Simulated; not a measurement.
# How long does HSE06 take for Al46SiN48?

The system is a supercell of composition Al46SiN48. A run at the HSE06 level (95 atoms, 1×1×1 shifted k mesh) finished in 28 s, on one NVIDIA GB200 GPU and 8 threads of an Arm Neoverse V2.

Cell: 95 atoms, edges of 9.341, 10.787 and 9.967 Å, angles of 90°, 10.57 Å³ per atom. Single points with forces, populations and analysis of states, computed with an electronic-structure code. Settings: a 1×1×1 shifted k mesh; spin-polarised; symmetry off. Each one ran with one NVIDIA GB200 GPU and 8 threads of an Arm Neoverse V2.
- r²SCAN (plane waves to 500 eV with PAW): 6.3 s; gap 0.42 eV, largest force 0.214 eV/Å, net moment 2.00 μB
- HSE06 (plane waves to 420 eV with PAW): 28 s; gap 0.95 eV, largest force 0.366 eV/Å, net moment 2.00 μB

No ratio is drawn from the two times, since the runs differ in settings. At one k point in this cell, the results of HSE06 may be off.

The HSE06 run was launched with `dft run in.yaml --threads 8 --pin off --max-ram 118750MiB --runs-dir r --events-out ev --progress --plain --backend cuda --devices 0, --max-vram 170GiB`.

Each time is the wall time of a single run on a shared host, where other jobs can slow it. Other jobs may have used the GPU too. The program was a development build of December 2026, and later builds may differ in speed. With spin, its times can include a search for a lower state. Gaps lie between the cell's highest filled and lowest empty level on the k mesh. The results hold for the settings shown, and need not be converged.
